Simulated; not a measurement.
# The cost of calculations on Al3Sb3

Al3Sb3 has 6 atoms, and is taken here as neutral and with spin multiplicity 1. A run at the CCSD(T)/def2-SVP level (132 basis functions) needed 30 s, on 4 threads of an Arm Neoverse V1, building on an earlier run. Every run below took under a minute.

Neighbour distances: Sb–Sb 2.87 Å, Al–Sb 2.64 to 3.06 Å, Al–Al 2.69 Å. Single points, run with an electronic-structure code. Settings: no search from other starts; core potential; started from an earlier run. Each one ran with 4 threads of an Arm Neoverse V1.

| Method | Basis | Energy (hartree) | Correlation energy (hartree) | HOMO–LUMO gap (eV) | Dipole (D) | Wall time | Notes |
| --- | --- | --- | --- | --- | --- | --- | --- |
| PBE-D4 | def2-TZVP (261 functions) | −1447.84103 | – | 1.10 | 0.53 | 6.5 s | also forces |
| r²SCAN-D4 | def2-TZVP (261 functions) | −1448.42466 | – | 1.19 | – | 12 s |  |
| PBE0-D4 | def2-TZVP (261 functions) | −1447.92228 | – | 2.14 | – | 11 s |  |
| r²SCAN0-D4 | def2-TZVP (261 functions) | −1448.31570 | – | 2.19 | – | 17 s |  |
| ωB97X-V | def2-TZVP (261 functions) | −1447.99456 | – | 5.11 | – | 26 s |  |
| B2PLYP | def2-TZVP (261 functions) | −1447.24254 | – | – | – | 17 s | 27 frozen orbitals |
| MP2 | def2-TZVP (261 functions) | −1444.92326 | −1.28241 | – | – | 14 s | 27 frozen orbitals |
| RPA@PBE | def2-TZVP (261 functions) | −1445.30800 | −1.74233 | – | – | 17 s | 27 frozen orbitals |
| CCSD(T) | def2-SVP (132 functions) | −1443.95915 | −0.59339 | – | – | 30 s | 27 frozen orbitals |

No ratio to PBE-D4/def2-TZVP is drawn for the higher levels, since the runs differ in settings.

The CCSD(T)/def2-SVP run was launched with `dft run in.yaml --threads 4 --pin off --events-out ev --progress --plain --max-ram 4787MiB`.

Each time is the wall time of a single run on a shared host, where other jobs can slow it. The times of the program are those of a development build of December 2026. The results hold for the settings shown, and need not be converged.
